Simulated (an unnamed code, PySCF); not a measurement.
# Timings for C6H7NSe: r²SCAN and more

C6H7NSe (SMILES C=C(C)c1cc[se]n1) has 15 atoms, and is taken here as neutral and with spin multiplicity 1.

Neighbour distances include: N–Se 1.77 Å, C–Se 1.85 Å, C–N 1.31 Å, C–C 1.33 to 1.50 Å. Single points, run with the unnamed code. Each one ran with 4 threads of an Arm Neoverse V1.

| Method | Basis | Energy (hartree) | Wall time | Notes |
| --- | --- | --- | --- | --- |
| r²SCAN-D4 | def2-SVP (165 functions) | −2688.44060 | 2.9 s | no search from other starts |
| HF | STO-3G (60 functions) | −2655.73421 | 0.36 s |  |

No ratio is drawn from the two times, since the runs differ in settings.

Neighbour distances include: N–Se 1.77 Å, C–Se 1.85 Å, C–N 1.31 Å, C–C 1.33 to 1.50 Å. TDDFT calculation with polarisability and fields on a grid, run with PySCF 2.14.0 (with in-house routines). Settings: def2-SVPD (237 functions); density fitting; PBE0 (6 singlets and 2 triplets). Result: lowest singlet excitation 4.76 eV, HOMO–LUMO gap 5.33 eV.

The r²SCAN-D4/def2-SVP run was launched with `dft run input.yaml --threads 4 --pin off --max-ram 7830MiB --events-out events.jsonl --progress --plain --runs-dir runs`.

Each time is the wall time of a single run on a host shared with other jobs, which makes it rough. The times of the unnamed code are those of a development build of December 2026. Unless noted, its times include a search for a lower state from other starts. The results hold for the settings shown, and need not be converged.
